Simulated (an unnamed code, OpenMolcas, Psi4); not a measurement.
# CH4FSi at 14 levels of theory: results, times and hardware

CH4FSi has 7 atoms, and is taken here with a charge of −1 and with spin multiplicity 1. A run at the CCSD(T)/def2-TZVP level (123 basis functions) took 12 s in the unnamed code, on 1 thread of an Arm Neoverse V2.

Neighbour distances: Si–F 1.71 Å, Si–C 1.97 Å, Si–H 1.57 Å, C–H 1.11 Å. Single points, computed with the unnamed code. Settings: def2-TZVP (123 functions). Hardware for each run: 1 thread of an Arm Neoverse V2.

| Method | Energy (hartree) | Correlation energy (hartree) | Wall time | Notes |
| --- | --- | --- | --- | --- |
| PBE | −429.66519 | – | 1.6 s |  |
| SVWN5 | −427.79206 | – | 0.95 s |  |
| r²SCAN | −429.87386 | – | 3.6 s |  |
| HF | −428.66485 | – | 0.72 s |  |
| B3LYP | −429.99978 | – | 1.9 s |  |
| PBE0-D4 | −429.70312 | – | 1.8 s |  |
| ωB97M-V | −429.89672 | – | 6.9 s |  |
| B2PLYP | −429.75180 | – | 3.9 s | 7 frozen orbitals |
| MP2 | −429.21826 | −0.55340 | 1.3 s | 7 frozen orbitals |
| RPA@PBE | −429.53836 | −0.91149 | 3.3 s | 7 frozen orbitals |
| CCSD(T) | −429.27048 | −0.60563 | 12 s | 7 frozen orbitals |

At the same numerical settings on the same kind of machine, B2PLYP took about 2.4 times as long as PBE, MP2 about 0.79 times and RPA@PBE about 2.1 times. A ratio under one can come from fewer iterations or a quieter host. No ratio to PBE is drawn for CCSD(T), since the runs differ in settings. MP2 gives 91 % of the correlation energy of CCSD(T).

Another geometry was used too. Neighbour distances: Si–F 1.61 Å, Si–C 1.86 Å, Si–H 1.49 Å, C–H 1.09 Å. Single points, computed with Psi4 1.11. Settings: aug-cc-pVDZ (109 functions).

| Method | Energy (hartree) | Correlation energy (hartree) | HOMO–LUMO gap (eV) | Hardware | Notes |
| --- | --- | --- | --- | --- | --- |
| PBE | −429.58595 | – | 0.84 | 1 thread, AMD EPYC 9R45 (Zen 5) | also forces |
| r²SCAN | −429.79443 | – | 1.21 | 1 thread, Intel Xeon 6975P-C (Granite Rapids) |  |
| HF | −428.58968 | – | 4.56 | 1 thread, Intel Xeon 6975P-C (Granite Rapids) | also forces |
| M06-2X | −429.81079 | – | 2.76 | 1 thread, AMD EPYC 9R45 (Zen 5) | also forces |
| B2PLYP | −429.65014 | – | – | 1 thread, Intel Xeon 6975P-C (Granite Rapids) | 7 frozen orbitals; density fitting for correlation |
| MP2 | −429.06499 | −0.47532 | – | 1 thread, Intel Xeon 6975P-C (Granite Rapids) | 7 frozen orbitals |
| MP3 | −429.09204 | −0.50236 | – | 1 thread, AMD EPYC 7R43 (Zen 3) | 7 frozen orbitals |
| CCSD | −429.09950 | −0.50983 | – | 1 thread, Intel Xeon Platinum 8581C (Emerald Rapids) | 7 frozen orbitals |

The highest filled level lies above zero in at least one run, where the extra charge is then held only by the finite basis. MP2 gives 93 % of the correlation energy of CCSD.

The geometry is the same as just above. Single points, computed with OpenMolcas 26.06. Settings: aug-cc-pVDZ (109 functions). Hardware for each run: 1 thread of an Intel Xeon Platinum 8259CL (Cascade Lake).

| Method | Energy (hartree) | Correlation energy (hartree) | HOMO–LUMO gap (eV) | Notes |
| --- | --- | --- | --- | --- |
| PBE | −429.58595 | – | 0.84 |  |
| r²SCAN | −429.79448 | – | 1.21 |  |
| HF | −428.58968 | – | 4.56 |  |
| B3LYP | −429.91760 | – | 1.67 |  |
| B2PLYP | −429.65017 | – | – | 7 frozen orbitals |
| MP2 | −429.06499 | −0.47532 | – | 7 frozen orbitals |
| CCSD(T) | −429.11440 | −0.52473 | – | 7 frozen orbitals; Cholesky decomposition |

The highest filled level lies above zero in at least one run, where the extra charge is then held only by the finite basis.

The CCSD(T)/def2-TZVP run was launched with `dft run job.yaml --threads 1 --pin off --max-ram 3480MiB --events-out events.jsonl --progress --plain --runs-dir runs`.

Times are wall-clock times, each measured once on a shared host, where other jobs can slow it. The times of the unnamed code are those of a development build of December 2026. Unless noted, its times include a search for a lower state from other starts. Results belong to these settings; their convergence is not shown here.
